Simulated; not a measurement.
# CH2OSbSi: results and run times by method

CH2OSbSi (SMILES [CH]1=[Sb][SiH]O1) has 6 atoms, and is taken here as neutral and with spin multiplicity 2. A run at the r²SCAN-D4/def2-SVP level (82 basis functions) needed 8.4 s, on 1 thread of an Arm Neoverse V2. Every run below took under ten seconds.

Neighbour distances include: Si–Sb 2.71 Å, C–Sb 2.01 Å, Si–O 1.68 Å, C–O 1.33 Å. Single points, computed with an electronic-structure code. Settings: unrestricted. Each run used 1 thread of an Arm Neoverse V2.

| Method | Basis | Energy (hartree) | Wall time | Notes |
| --- | --- | --- | --- | --- |
| r²SCAN-D4 | def2-SVP (82 functions) | −644.03167 | 8.4 s | no search from other starts; core potential |
| HF | STO-3G (48 functions) | −6649.31369 | 6.6 s |  |

No cost ratio is given, since the runs differ in settings. ⟨S²⟩ of the unrestricted determinant reaches 1.50, against 0.75 for a pure spin state.

The r²SCAN-D4/def2-SVP run was launched with `dft run input.yaml --threads 1 --pin off --max-ram 2610MiB --events-out events.jsonl --progress --plain --runs-dir runs`.

Times are wall-clock times, each measured once on a host shared with other jobs, which makes it rough. The times of the program are those of a development build of December 2026. Unless noted, its times include a search for a lower state from other starts. Results belong to these settings; their convergence is not shown here.
